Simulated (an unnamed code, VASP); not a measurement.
# How long does r²SCAN take for NbHg2N3?

The system is a crystal of composition NbHg2N3. A relaxation of cell and atoms at the r²SCAN+rVV10 level (6 atoms, 6×6×8 k mesh) needed 62 min in VASP, with 1 MPI rank on an Intel Xeon.

Starting cell: 6 atoms, space group P6/mmm, edges of 5.593, 5.593 and 3.113 Å, angles of 90°, 90° and 120°, 14.05 Å³ per atom. Relaxation of cell and atoms, run with VASP 6.6.1. Settings: plane waves to 660 eV with PAW (Hg, N, Nb_sv); a 6×6×8 k mesh; no spin polarisation. r²SCAN+rVV10 took 62 min with 1 MPI rank on an Intel Xeon. Result: relaxed volume 14.49 Å³/atom, no gap.

The time of r²SCAN+rVV10 includes a first relaxation with PBE, which took 15 min.

Starting cell: 12 atoms, space group P1, edges of 5.597, 5.574 and 6.158 Å, angles of 90°, 90° and 120.2°, 13.84 Å³ per atom. Relaxation of cell and atoms, run with the unnamed code. Settings: plane waves to 420 eV with PAW; a 6×6×4 k mesh; no spin polarisation; PBEsol. Result: relaxed volume 18.26 Å³/atom, gap 1.10 eV.

Each step of the r²SCAN+rVV10 run was launched with `mpirun -np 1 vasp_std > vasp.out`.

Each time is the wall time of a single run on a shared host, where other jobs can slow it. Gaps are read on the k mesh, which can miss the band edges. Results belong to these settings; their convergence is not shown here.
